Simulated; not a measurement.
# PdN2H8: results and run times by method

PdN2H8 has 11 atoms, and is taken here with a charge of −1 and with spin multiplicity 2. A run at the PBE0-D4/def2-TZVPD level (186 basis functions) finished in 4.9 s, on 4 threads of an Arm Neoverse V1, building on an earlier run. Every run below took under ten seconds.

Neighbour distances: Pd–N 2.22 Å, Pd–H 1.55 Å, N–H 1.03 Å. Single points, run with an electronic-structure code. Settings: def2-TZVPD (186 functions); unrestricted; no search from other starts; core potential; started from an earlier run. Each one ran with 4 threads of an Arm Neoverse V1.

| Method | Energy (hartree) | Wall time |
| --- | --- | --- |
| PBE-D4 | −242.16865 | 3.8 s |
| r²SCAN-D4 | −242.26129 | 8.0 s |
| PBE0-D4 | −242.13160 | 4.9 s |

No ratio to PBE-D4 is drawn for r²SCAN-D4 or PBE0-D4, because of a start from an earlier run. The highest filled level lies above zero in at least one run, where the extra charge is then held only by the finite basis.

The PBE0-D4 run was launched with `dft run in.yaml --threads 4 --pin off --events-out ev --progress --plain --max-ram 3916MiB`.

Each time is the wall time of a single run on a host shared with other jobs, which makes it rough. The times of the program are those of a development build of December 2026. Results belong to these settings; their convergence is not shown here.
